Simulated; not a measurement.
CH3BN at 11 levels of theory: results, times and hardware

CH3BN has 6 atoms, and is taken here as neutral and with spin multiplicity 2. A run at the CCSD(T)/def2-SVP level (57 basis functions) took 2.8 s, on 1 thread of an Arm Neoverse V2.

Neighbour distances: C–N 1.21 Å, B–N 1.39 Å, C–H 1.10 Å, B–H 1.20 Å. Single points, computed with an electronic-structure code. Settings: def2-SVP (57 functions); unrestricted. Each run used 1 thread of an Arm Neoverse V2.

Method     Energy (hartree)  Correlation energy (hartree)  Wall time  Notes
PBE        −119.19877        –                             0.98 s
SVWN5      −118.25208        –                             0.52 s
r²SCAN     −119.28335        –                             2.6 s
HF         −118.60540        –                             0.34 s
B3LYP      −119.36640        –                             1.3 s
CAM-B3LYP  −119.28917        –                             1.4 s
ωB97M-V    −119.29577        –                             5.4 s
B2PLYP     −119.22655        –                             1.8 s      3 frozen orbitals
MP2        −118.95634        −0.35094                      0.40 s     3 frozen orbitals
RPA@PBE    −119.18160        −0.60948                      1.4 s      3 frozen orbitals
CCSD(T)    −119.00684        −0.40144                      2.8 s      3 frozen orbitals

No ratio to PBE is drawn for the higher levels, because of different settings or searches for a lower state. MP2 gives 87 % of the correlation energy of CCSD(T).

The CCSD(T) run was launched with:
    dft run in.yaml --threads 1 --pin off --max-ram 3480MiB --events-out events.jsonl --progress --plain --runs-dir runs

Each time is the wall time of a single run on a shared host, where other jobs can slow it. The program was a development build of December 2026, and later builds may differ in speed. Unless noted, its times include a search for a lower state from other starts. Results belong to these settings; their convergence is not shown here.
